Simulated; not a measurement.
# What PBE and r²SCAN cost for CuCl

The system is a crystal of composition CuCl. A run at the r²SCAN level (12 atoms, 8×4×4 k mesh) needed 9.0 min, on 4 threads of an Arm Neoverse V2. Every run below took under ten minutes.

Cell: 12 atoms, space group P2_1, edges of 3.940, 7.876 and 9.109 Å, angles of 96°, 90° and 90°, 23.42 Å³ per atom. Single points, run with an electronic-structure code. Settings: an 8×4×4 k mesh; no spin polarisation. Hardware for each run: 4 threads of an Arm Neoverse V2.
- PBE (plane waves to 420 eV with PAW; started from an earlier run; also analysis of states): 66 s; gap 1.51 eV
- PBEsol (plane waves to 420 eV with PAW; also forces, stress, bands on a path, DOS, populations and fields on a grid): 6.1 min; gap 1.47 eV, pressure −3.0 GPa, largest force 0.432 eV/Å
- r²SCAN (plane waves to 500 eV with PAW; also forces, stress, bands on a path, DOS, populations and fields on a grid): 9.0 min; gap 1.82 eV, pressure −1.6 GPa, largest force 0.183 eV/Å

No ratio to PBE is drawn for r²SCAN, since the runs differ in settings.

The r²SCAN run was launched with `dft run input.yaml --threads 4 --pin off --max-ram 8192MiB --backend cpu --events-out ev --progress --plain --runs-dir out`.

Each time is the wall time of a single run on a shared host, where other jobs can slow it. The program was a development build of December 2026, and later builds may differ in speed. Gaps are read on the k mesh, which can miss the band edges. Results belong to these settings; their convergence is not shown here.
